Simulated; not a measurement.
# How long does PBE0 take for C2H4Al?

C2H4Al (SMILES C=[CH][AlH+]) has 7 atoms, and is taken here with a charge of +1 and with spin multiplicity 3, which need not be its ground state. A run at the PBE0/def2-TZVPD level (153 basis functions) finished in 18 s, on 1 thread of an Intel Xeon at 2.5 GHz (Skylake/Cascade Lake). Every run below took under a minute.

Neighbour distances: Al–C 1.90 Å, C–C 1.36 Å, Al–H 1.57 Å, C–H 1.10 to 1.11 Å. Single point, run with an electronic-structure code. Settings: def2-TZVPD (153 functions); unrestricted. PBE0 took 18 s on 1 thread of an Intel Xeon at 2.5 GHz (Skylake/Cascade Lake). Result: energy −320.40819 hartree.

Another geometry was used too. Neighbour distances: Al–C 1.94 Å, C–C 1.34 Å, Al–H 1.54 Å, C–H 1.08 to 1.10 Å. Single point, run with an electronic-structure code. Settings: def2-SVP (66 functions); unrestricted; no search from other starts. r²SCAN-D4 took 4.5 s on 1 thread of an Intel Xeon at 2.5 GHz (Skylake/Cascade Lake). Result: energy −320.37325 hartree.

The PBE0/def2-TZVPD run was launched with `dft run input.yaml --threads 1 --pin off --max-ram 2610MiB --events-out events.jsonl --progress --plain --runs-dir runs`.

Each time is the wall time of a single run on a host shared with other jobs, which makes it rough. The times of the program are those of a development build of December 2026. Unless noted, its times include a search for a lower state from other starts. Results belong to these settings; their convergence is not shown here.
